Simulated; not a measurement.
# What r²SCAN and CCSD(T) cost for CH9AlGaNO

CH9AlGaNO has 14 atoms, and is taken here as neutral and with spin multiplicity 1. A run at the CCSD(T)/def2-SVP level (137 basis functions) took 49 s, on 2 threads of an Intel Xeon at 2.5 GHz (Skylake/Cascade Lake).

Neighbour distances include: Ga–Al 2.92 Å, Ga–O 1.98 Å, Ga–N 2.02 Å, Al–O 1.85 Å. Single points, computed with an electronic-structure code. Hardware for each run: 2 threads of an Intel Xeon at 2.5 GHz (Skylake/Cascade Lake).

| Method | Basis | Energy (hartree) | Correlation energy (hartree) | Wall time | Notes |
| --- | --- | --- | --- | --- | --- |
| MP2 | def2-TZVPP (309 functions) | −2338.74959 | −0.97111 | 25 s | 17 frozen orbitals |
| CCSD(T) | def2-SVP (137 functions) | −2338.12006 | −0.87365 | 49 s | 17 frozen orbitals |

No ratio is drawn from the two times, since the runs differ in settings.

Another geometry was used too. Neighbour distances include: Ga–Al 2.85 Å, Ga–O 2.00 Å, Ga–N 2.01 Å, Al–O 1.80 Å. Single point, computed with an electronic-structure code. Settings: def2-SVP (137 functions); no search from other starts. r²SCAN-D4 took 5.1 s on 2 threads of an Intel Xeon at 2.5 GHz (Skylake/Cascade Lake). Result: energy −2340.30058 hartree.

The CCSD(T)/def2-SVP run was launched with `dft run input.yaml --threads 2 --pin off --max-ram 4350MiB --events-out events.jsonl --progress --plain --runs-dir runs`.

Each time is the wall time of a single run on a host shared with other jobs, which makes it rough. The program was a development build of December 2026, and later builds may differ in speed. Unless noted, its times include a search for a lower state from other starts. The results hold for the settings shown, and need not be converged.
